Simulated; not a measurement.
The cost of calculations on BSiH2Cl

BSiH2Cl (SMILES [SiH2]=BCl) has 5 atoms, and is taken here as neutral and with spin multiplicity 3, which need not be its ground state. A run at the r²SCAN-D4/def2-SVP level (60 basis functions) took 4.8 s, on 1 thread of an AMD EPYC (Zen 3).

Neighbour distances: B–Cl 1.70 Å, B–Si 1.84 Å, Si–H 1.47 to 1.48 Å. Single points, computed with an electronic-structure code. Settings: unrestricted. Each one ran with 1 thread of an AMD EPYC (Zen 3).

Method     Basis                    Energy (hartree)  Wall time  Notes
r²SCAN-D4  def2-SVP (60 functions)  −775.33223        4.8 s      no search from other starts
HF         STO-3G (25 functions)    −765.61539        0.65 s

No ratio is drawn from the two times, since the runs differ in settings.

The r²SCAN-D4/def2-SVP run was launched with:
    dft run input.yaml --threads 1 --pin off --max-ram 2610MiB --events-out events.jsonl --progress --plain --runs-dir runs

Each time is the wall time of a single run on a host shared with other jobs, which makes it rough. The times of the program are those of a development build of December 2026. Unless noted, its times include a search for a lower state from other starts. The results hold for the settings shown, and need not be converged.
